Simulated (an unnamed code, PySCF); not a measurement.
# The cost of calculations on C3H5O2

C3H5O2 (SMILES CCC(=O)[O-]) has 10 atoms, and is taken here with a charge of −1 and with spin multiplicity 1. A run at the CCSD(T)/def2-TZVPPD level (276 basis functions) took 4.4 min in the unnamed code, on 4 threads of an Arm Neoverse V1.

Neighbour distances: C–O 1.25 Å, C–C 1.52 to 1.56 Å, C–H 1.09 to 1.10 Å. Single points, run with the unnamed code. Each run used 4 threads of an Arm Neoverse V1.

| Method | Basis | Energy (hartree) | Correlation energy (hartree) | HOMO–LUMO gap (eV) | Wall time | Notes |
| --- | --- | --- | --- | --- | --- | --- |
| BLYP-D4 | def2-TZVPPD (276 functions) | −267.89327 | – | 2.88 | 4.1 s |  |
| revPBE-D4 | def2-TZVPPD (276 functions) | −267.89780 | – | 2.84 | 4.3 s |  |
| B97M-V | def2-TZVPPD (276 functions) | −267.90777 | – | 3.44 | 11 s |  |
| r²SCAN-D4 | def2-TZVPPD (276 functions) | −267.80918 | – | 3.94 | 8.0 s | also forces |
| HSE06-D4 | def2-TZVPPD (276 functions) | −267.63901 | – | 4.35 | 4.8 s |  |
| PBE0-D4 | def2-TZVPPD (276 functions) | −267.65321 | – | 5.06 | 4.2 s |  |
| ωB97X-V | def2-TZVPPD (276 functions) | −267.86609 | – | 8.80 | 9.0 s |  |
| PBE-QIDH | def2-TZVPPD (276 functions) | −267.60855 | – | – | 11 s | 5 frozen orbitals |
| MP2 | def2-QZVPPD (486 functions) | −267.45475 | −1.05734 | – | 40 s | 5 frozen orbitals |
| RPA@PBE | def2-TZVPPD (276 functions) | −267.88206 | −1.55696 | – | 15 s | 5 frozen orbitals |
| CCSD(T) | def2-TZVPPD (276 functions) | −267.43977 | −1.05348 | – | 4.4 min | 5 frozen orbitals |

On like hardware and at like settings, PBE-QIDH/def2-TZVPPD took about 2.7 times as long as BLYP-D4/def2-TZVPPD, RPA@PBE/def2-TZVPPD about 3.7 times and CCSD(T)/def2-TZVPPD about 64 times. No ratio to BLYP-D4/def2-TZVPPD is drawn for r²SCAN-D4/def2-TZVPPD or MP2/def2-QZVPPD, since the runs differ in settings. The highest filled level lies above zero in at least one run, where the extra charge is then held only by the finite basis.

Neighbour distances at the start: C–O 1.22 to 1.35 Å, C–C 1.50 to 1.52 Å, C–H 1.09 to 1.10 Å. Geometry optimisations, computed with the unnamed code. Each run used 4 threads of an Arm Neoverse V2.

| Method | Basis | Energy (hartree) | Correlation energy (hartree) | Wall time | Notes |
| --- | --- | --- | --- | --- | --- |
| PBE | aug-cc-pVTZ (345 functions) | −267.63429 | – | 37 s |  |
| HF | aug-cc-pVTZ (345 functions) | −266.37927 | – | 58 s |  |
| B3LYP | cc-pVTZ (220 functions) | −267.93738 | – | 23 s |  |
| B2PLYP | aug-cc-pVTZ (345 functions) | −267.74712 | – | 6.5 min | 5 frozen orbitals |
| MP2 | aug-cc-pVTZ (345 functions) | −267.38672 | −1.01005 | 4.2 min | 5 frozen orbitals |

No ratio to PBE/aug-cc-pVTZ is drawn for B3LYP/cc-pVTZ, B2PLYP/aug-cc-pVTZ or MP2/aug-cc-pVTZ, because of different settings or possibly different numbers of steps.

Another geometry was used too. Neighbour distances: C–O 1.24 Å, C–C 1.52 to 1.59 Å, C–H 1.09 to 1.10 Å. Single points, computed with PySCF 2.14.0. Settings: 6-31G* (80 functions). Hardware for each run: 1 thread of an Arm Neoverse V1.

| Method | Energy (hartree) | Correlation energy (hartree) | HOMO–LUMO gap (eV) | Notes |
| --- | --- | --- | --- | --- |
| PBE | −267.48922 | – | 4.78 |  |
| r²SCAN | −267.66045 | – | 5.58 |  |
| B3LYP | −267.80606 | – | 6.86 |  |
| B2PLYP | −267.52929 | – | – | 5 frozen orbitals |
| CCSD(T) | −267.04724 | −0.78947 | – | 5 frozen orbitals |

The highest filled level lies above zero in at least one run, where the extra charge is then held only by the finite basis.

The CCSD(T)/def2-TZVPPD run was launched with `dft run in.yaml --threads 4 --pin off --events-out ev --progress --plain --max-ram 10444MiB`.

Each time is the wall time of a single run on a shared host, where other jobs can slow it. The times of the unnamed code are those of a development build of December 2026. Unless noted, its times include a search for a lower state from other starts. The results hold for the settings shown, and need not be converged.
